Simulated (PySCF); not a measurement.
# C4H5AlF: results and run times by method

C4H5AlF has 11 atoms, and is taken here with a charge of +1 and with spin multiplicity 1. An NMR calculation at the PBE0/pcSseg-1 level (134 basis functions) needed 10 s in PySCF, on 1 thread of an Arm Neoverse V1.

Neighbour distances: Al–F 1.95 Å, C–F 1.48 Å, C–C 1.30 to 1.51 Å, C–H 1.09 to 1.10 Å. NMR calculation, run with PySCF 2.14.0 (with in-house routines). Settings: pcSseg-1 (134 functions); density fitting. PBE0 took 10 s on 1 thread of an Arm Neoverse V1. Result: mean C shielding 106.7 ppm, mean H shielding 27.85 ppm, HOMO–LUMO gap 5.84 eV.

The geometry is the same as above. Single point, run with PySCF 2.14.0 (with in-house routines). Settings: def2-TZVP (222 functions); density fitting. ωB97X-D3(BJ) took 12 s on 1 thread of an Arm Neoverse V1. Result: energy −497.57883 hartree, HOMO–LUMO gap 10.26 eV.

Times are wall-clock times, each measured once on a host shared with other jobs, which makes it rough. The results hold for the settings shown, and need not be converged.
